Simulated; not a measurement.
# C4H7Li: results and run times by method

C4H7Li has 12 atoms, and is taken here as neutral and with spin multiplicity 1. A run at the r²SCAN-D4/def2-SVP level (100 basis functions) needed 2.0 s, on 2 threads of an Arm Neoverse V2.

Neighbour distances: C–C 1.33 to 1.52 Å, Li–C 1.88 to 2.37 Å, C–H 1.09 to 1.10 Å. Single points, run with an electronic-structure code. Hardware for each run: 2 threads of an Arm Neoverse V2.

| Method | Basis | Energy (hartree) | Wall time | Notes |
| --- | --- | --- | --- | --- |
| r²SCAN-D4 | def2-SVP (100 functions) | −163.87783 | 2.0 s | no search from other starts |
| HF | STO-3G (32 functions) | −160.95954 | 0.12 s |  |

No cost ratio is given, since the runs differ in settings.

The r²SCAN-D4/def2-SVP run was launched with `dft run input.yaml --threads 2 --pin off --max-ram 4350MiB --events-out events.jsonl --progress --plain --runs-dir runs`.

Each time is the wall time of a single run on a shared host, where other jobs can slow it. The program was a development build of December 2026, and later builds may differ in speed. Unless noted, its times include a search for a lower state from other starts. The results hold for the settings shown, and need not be converged.
